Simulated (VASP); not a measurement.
# NpN at 2 levels of theory: results, times and hardware

The system is a crystal of composition NpN. A run at the HSE06 level (2 atoms, 6×6×6 k mesh) finished in 26 min in VASP, with 4 MPI ranks on an Intel Xeon 6975P-C (Granite Rapids).

Cell: 2 atoms, space group F-43m, edges of 3.860 Å, angles of 60°, 20.34 Å³ per atom. Single points, computed with VASP 6.6.1.

| Method | Basis | k mesh | Gap (eV) | Pressure (GPa) | Net moment (μB) | Wall time | Hardware | Notes |
| --- | --- | --- | --- | --- | --- | --- | --- | --- |
| PBE+U | PAW (N, Np), 600 eV | 12×12×12 | none | −13.3 | – | 25 s | 1 MPI rank, Intel Xeon 6975P-C (Granite Rapids) | U = 4 eV on Np; no spin polarisation |
| HSE06 | PAW (N, Np), 520 eV | 6×6×6 | 0.82 | −6.6 | 4.00 | 26 min | 4 MPI ranks, Intel Xeon 6975P-C (Granite Rapids) | spin-polarised; also populations |

No ratio is drawn from the two times, since the runs differ in hardware and settings. The time of HSE06 includes a first step with PBE, which took 10 s.

Each step of the HSE06 run was launched with `mpirun -np 4 vasp_std > vasp.out`.

Times are wall-clock times, each measured once on a shared host, where other jobs can slow it. Gaps are read on the k mesh, which can miss the band edges. Some runs may not have reached the lowest state. The results hold for the settings shown, and need not be converged.
